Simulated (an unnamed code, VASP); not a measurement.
# TiPd2Al: PBE and r²SCAN

The system is a crystal of composition TiPd2Al. A relaxation of cell and atoms at the r²SCAN level (4 atoms, 12×12×12 k mesh) took 75 s in the unnamed code, on 1 thread of an Arm Neoverse V2.

Starting cell: 4 atoms, space group Fm-3m, edges of 4.423 Å, angles of 60°, 15.29 Å³ per atom. Relaxation of cell and atoms, computed with the unnamed code. Settings: plane waves to 500 eV with PAW; a 12×12×12 k mesh; no spin polarisation. r²SCAN took 75 s on 1 thread of an Arm Neoverse V2. Result: relaxed volume 14.97 Å³/atom, no gap.

The cell is the same as at the start above. Single point, run with VASP 6.6.1. Settings: plane waves to 500 eV with PAW (Al, Pd, Ti_sv); a 6×6×6 k mesh; no spin polarisation; PBE. Result: no gap, pressure −0.1 GPa.

The r²SCAN run was launched with `dft run input.yaml --threads 1 --pin off --max-ram 2560MiB --backend cpu --events-out ev --progress --plain --runs-dir out`.

Times are wall-clock times, each measured once on a host shared with other jobs, which makes it rough. The times of the unnamed code are those of a development build of December 2026. Results belong to these settings; their convergence is not shown here.
